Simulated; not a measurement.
# How long does PBE0 take for Si6H11?

Si6H11 has 17 atoms, and is taken here with a charge of −1 and with spin multiplicity 3, which need not be its ground state. A run at the PBE0-D4/def2-TZVPD level (357 basis functions) took 19 s, on 4 threads of an Intel Xeon 6975P-C (Granite Rapids). Every run below took under a minute.

Neighbour distances: Si–Si 2.34 to 2.36 Å, Si–H 1.51 Å. Single points, computed with an electronic-structure code. Settings: def2-TZVPD (357 functions); unrestricted; no search from other starts. Each run used 4 threads of an Intel Xeon 6975P-C (Granite Rapids).

| Method | Energy (hartree) | Wall time | Notes |
| --- | --- | --- | --- |
| PBE-D4 | −1742.71049 | 9.0 s | started from an earlier run |
| PBE0-D4 | −1742.88098 | 19 s |  |

No ratio is drawn from the two times, since the runs differ in settings. The highest filled level lies above zero in at least one run, where the extra charge is then held only by the finite basis.

The PBE0-D4 run was launched with `dft run in.yaml --threads 4 --pin off --events-out ev --progress --plain --max-ram 4787MiB`.

Each time is the wall time of a single run on a shared host, where other jobs can slow it. The program was a development build of December 2026, and later builds may differ in speed. Results belong to these settings; their convergence is not shown here.
